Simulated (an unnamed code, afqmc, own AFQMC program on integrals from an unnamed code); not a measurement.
# What PBE cost for TiHOClF2

TiHOClF2 (SMILES [OH][Ti]([F])([F])[Cl]) has 6 atoms, and is taken here as neutral and with spin multiplicity 1.

Neighbour distances: Ti–Cl 2.19 Å, Ti–F 1.75 Å, Ti–O 1.76 Å, O–H 0.96 Å. Single points, run with the unnamed code. Hardware for each run: 4 threads of an Intel Xeon Platinum 8488C (Sapphire Rapids).

| Method | Basis | Energy (hartree) | Correlation energy (hartree) | HOMO–LUMO gap (eV) | Dipole (D) | Wall time | Notes |
| --- | --- | --- | --- | --- | --- | --- | --- |
| LDA | def2-TZVPP (213 functions) | −1580.30702 | – | 4.29 | – | 0.90 s |  |
| BLYP-D4 | def2-TZVPP (213 functions) | −1585.63917 | – | 4.30 | – | 1.4 s |  |
| B97M-V | def2-TZVPP (213 functions) | −1585.18059 | – | 4.85 | – | 4.3 s |  |
| r²SCAN-D4 | def2-TZVPP (213 functions) | −1585.44443 | – | 4.78 | 2.49 | 2.7 s | also forces |
| HF | cc-pVDZ (108 functions) | −1582.51040 | – | – | 2.72 | 1.4 s | also forces |
| HSE06-D4 | def2-TZVPP (213 functions) | −1584.95227 | – | 5.97 | – | 2.3 s |  |
| PBE0-D4 | def2-TZVPP (213 functions) | −1584.97943 | – | 6.76 | – | 1.9 s |  |
| r²SCAN0-D4 | def2-TZVPP (213 functions) | −1585.35194 | – | 7.06 | – | 3.1 s |  |
| B2PLYP | def2-TZVPP (213 functions) | −1585.16330 | – | – | – | 4.0 s | 13 frozen orbitals |
| MP2 | def2-QZVPP (364 functions) | −1584.15506 | −1.48426 | – | – | 9.0 s | 13 frozen orbitals |
| RPA@PBE | def2-TZVPP (213 functions) | −1584.58428 | −2.08216 | – | – | 4.6 s | 13 frozen orbitals |
| CCSD(T) | def2-TZVPP (213 functions) | −1584.06161 | −1.43157 | – | – | 76 s | 13 frozen orbitals |

With matching settings and hardware, B2PLYP/def2-TZVPP took about 2.8 times as long as BLYP-D4/def2-TZVPP, RPA@PBE/def2-TZVPP about 3.3 times and CCSD(T)/def2-TZVPP about 54 times. No ratio to BLYP-D4/def2-TZVPP is drawn for r²SCAN-D4/def2-TZVPP or MP2/def2-QZVPP, since the runs differ in settings.

Another geometry was used too. Neighbour distances: Ti–Cl 2.19 Å, Ti–F 1.73 Å, Ti–O 1.74 Å, O–H 0.96 Å. Single point, computed with afqmc (an in-house AFQMC program). Settings: def2-TZVP (181 functions); 32 correlated electrons; integrals made beforehand; AFQMC/CISD (phaseless, with the CISD trial state; statistical error 0.51 millihartree). Result: energy −1583.75521 hartree.

Neighbour distances at the start: Ti–Cl 2.34 Å, Ti–F 1.92 to 1.95 Å, Ti–O 1.96 Å, O–H 0.93 Å. Geometry optimisations, run with the unnamed code. Settings: def2-SVP (96 functions).

| Method | Energy (hartree) | Dipole (D) | Wall time | Hardware |
| --- | --- | --- | --- | --- |
| PBE-D4 | −1584.33340 | 2.45 | 11 s | 4 threads, Intel Xeon Platinum 8488C (Sapphire Rapids) |
| PBE0 | −1584.35607 | 2.69 | 26 s | 1 × NVIDIA H100 + 2 threads, AMD EPYC 7R13 (Zen 3) |

No ratio is drawn from the two times, since the runs differ in hardware and settings.

The AFQMC/CISD/def2-TZVP run was launched with `afqmc ham --method phaseless --trial cisd --walkers 500 --populations 10 --least-time 60 --time-step 0.005 --steps-per-block 50 --equilibration-blocks 40 --max-blocks 4000 --target-error 0.00034 --factor-cut 1e-05 --seed 4308 --release-times 0.24,0.48,0.8,1.2 --release-step 0.04 --release-every 5 --taylor-order 6`.

Times are wall-clock times, each measured once on a shared host, where other jobs can slow it. Other jobs may have used the GPU too. The unnamed code was a development build of December 2026, and later builds may differ in speed. Unless noted, its times include a search for a lower state from other starts. The results hold for the settings shown, and need not be converged.
